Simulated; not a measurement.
# How long does r²SCAN take for C3H10AlB?

C3H10AlB has 15 atoms, and is taken here as neutral and with spin multiplicity 1. A run at the r²SCAN-D4/def2-SVP level (124 basis functions) needed 2.4 s, on 2 threads of an Arm Neoverse V2.

Neighbour distances include: Al–C 2.16 Å, Al–B 2.18 Å, C–C 1.52 Å, B–C 1.56 to 1.79 Å. Single points, run with an electronic-structure code. Each one ran with 2 threads of an Arm Neoverse V2.

| Method | Basis | Energy (hartree) | Wall time | Notes |
| --- | --- | --- | --- | --- |
| r²SCAN-D4 | def2-SVP (124 functions) | −387.28142 | 2.4 s | no search from other starts |
| HF | STO-3G (39 functions) | −381.39607 | 0.18 s |  |

No ratio is drawn from the two times, since the runs differ in settings.

The r²SCAN-D4/def2-SVP run was launched with `dft run input.yaml --threads 2 --pin off --max-ram 4350MiB --events-out events.jsonl --progress --plain --runs-dir runs`.

Each time is the wall time of a single run on a host shared with other jobs, which makes it rough. The program was a development build of December 2026, and later builds may differ in speed. Unless noted, its times include a search for a lower state from other starts. Results belong to these settings; their convergence is not shown here.
